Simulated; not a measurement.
The cost of calculations on Hf2B2

Hf2B2 has 4 atoms, and is taken here as neutral and with spin multiplicity 1. A run at the CCSD(T)/def2-TZVPP level (174 basis functions) finished in 66 s, on 4 threads of an Arm Neoverse V1, building on an earlier run. Every run below took under five minutes.

Neighbour distances: Hf–Hf 2.54 Å, Hf–B 2.24 to 2.25 Å, B–B 1.61 Å. Single points, computed with an electronic-structure code. Settings: no search from other starts; core potential; started from an earlier run. Each one ran with 4 threads of an Arm Neoverse V1.

Method     Basis                       Energy (hartree)  Correlation energy (hartree)  HOMO–LUMO gap (eV)  Dipole (D)  Wall time  Notes
PBE-D4     def2-TZVP (142 functions)   −145.47789        –                             0.45                5.13        1.9 s      also forces
revPBE-D4  def2-TZVP (142 functions)   −145.61046        –                             0.47                –           1.8 s
r²SCAN-D4  def2-TZVP (142 functions)   −145.49167        –                             0.68                –           3.8 s
BHLYP-D4   def2-TZVP (142 functions)   −145.20694        –                             3.13                –           5.5 s
LC-ωPBE    def2-TZVP (142 functions)   −145.37764        –                             5.45                –           6.0 s
PBE0-D4    def2-TZVP (142 functions)   −145.38672        –                             1.97                –           1.9 s
B2PLYP     def2-TZVP (142 functions)   −145.22507        –                             –                   –           3.8 s      2 frozen orbitals
MP2        def2-TZVP (142 functions)   −144.85715        −0.89009                      –                   –           1.8 s      2 frozen orbitals
RPA@PBE    def2-TZVP (142 functions)   −145.13223        −1.22110                      –                   –           7.0 s      2 frozen orbitals
CCSD(T)    def2-TZVPP (174 functions)  −144.92743        −0.95810                      –                   –           66 s       2 frozen orbitals

No ratio to PBE-D4/def2-TZVP is drawn for the higher levels, since the runs differ in settings. The T1 diagnostic reaches 0.055, so coupled cluster is less dependable here than usual.

The CCSD(T)/def2-TZVPP run was launched with:
    dft run in.yaml --threads 4 --pin off --events-out ev --progress --plain --max-ram 3916MiB

Each time is the wall time of a single run on a shared host, where other jobs can slow it. The program was a development build of December 2026, and later builds may differ in speed. The results hold for the settings shown, and need not be converged.
